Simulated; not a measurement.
# What HF and r²SCAN cost for C6H6FN

C6H6FN (SMILES Cc1cnccc1F) has 14 atoms, and is taken here as neutral and with spin multiplicity 1. A run at the r²SCAN-D4/def2-SVP level (142 basis functions) finished in 2.5 s, on 2 threads of an Intel Xeon at 2.7 GHz. Every run below took under ten seconds.

Neighbour distances: C–F 1.35 Å, C–N 1.32 Å, C–C 1.38 to 1.49 Å, C–H 1.08 to 1.09 Å. Single points, computed with an electronic-structure code. Each one ran with 2 threads of an Intel Xeon at 2.7 GHz.

| Method | Basis | Energy (hartree) | HOMO–LUMO gap (eV) | Wall time | Notes |
| --- | --- | --- | --- | --- | --- |
| r²SCAN-D4 | def2-SVP (142 functions) | −386.34561 | 4.78 | 2.5 s | no search from other starts |
| HF | STO-3G (46 functions) | −379.67935 | – | 0.34 s |  |

No ratio is drawn from the two times, since the runs differ in settings.

The r²SCAN-D4/def2-SVP run was launched with `dft run input.yaml --threads 2 --pin off --max-ram 5220MiB --events-out events.jsonl --progress --plain --runs-dir runs`.

Each time is the wall time of a single run on a host shared with other jobs, which makes it rough. The times of the program are those of a development build of December 2026. Unless noted, its times include a search for a lower state from other starts. The results hold for the settings shown, and need not be converged.
